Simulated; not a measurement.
# CH3BOS at 8 levels of theory: results, times and hardware

CH3BOS has 7 atoms, and is taken here with a charge of +1 and with spin multiplicity 2. A run at the CCSD(T)/def2-TZVPP level (177 basis functions) needed 3.4 min, on 2 threads of an Arm Neoverse V1.

Neighbour distances include: C–S 1.61 Å, B–O 1.35 Å, B–C 1.57 Å, O–H 0.96 Å. Single points, run with an electronic-structure code. Settings: unrestricted. Each run used 2 threads of an Arm Neoverse V1.

| Method | Basis | Energy (hartree) | Correlation energy (hartree) | Wall time | Notes |
| --- | --- | --- | --- | --- | --- |
| PBE-D4 | def2-TZVPP (177 functions) | −537.60292 | – | 4.4 s |  |
| r²SCAN-D4 | def2-TZVPP (177 functions) | −537.83674 | – | 9.5 s |  |
| B3LYP-D4 | def2-TZVPP (177 functions) | −537.97141 | – | 5.0 s |  |
| PBE0-D4 | def2-TZVPP (177 functions) | −537.63740 | – | 5.5 s |  |
| ωB97M-V | def2-TZVPP (177 functions) | −537.86477 | – | 17 s |  |
| B2PLYP | def2-TZVPP (177 functions) | −537.70708 | – | 15 s | 8 frozen orbitals |
| MP2 | def2-QZVPP (331 functions) | −537.17344 | −0.65357 | 66 s | 8 frozen orbitals |
| CCSD(T) | def2-TZVPP (177 functions) | −537.18529 | −0.68288 | 3.4 min | 8 frozen orbitals |

No ratio to PBE-D4/def2-TZVPP is drawn for the higher levels, because of different settings or searches for a lower state. ⟨S²⟩ of the unrestricted determinant reaches 1.00, against 0.75 for a pure spin state.

The CCSD(T)/def2-TZVPP run was launched with `dft run in.yaml --threads 2 --pin off --events-out ev --progress --plain --max-ram 4352MiB`.

Each time is the wall time of a single run on a host shared with other jobs, which makes it rough. The program was a development build of December 2026, and later builds may differ in speed. Unless noted, its times include a search for a lower state from other starts. The results hold for the settings shown, and need not be converged.
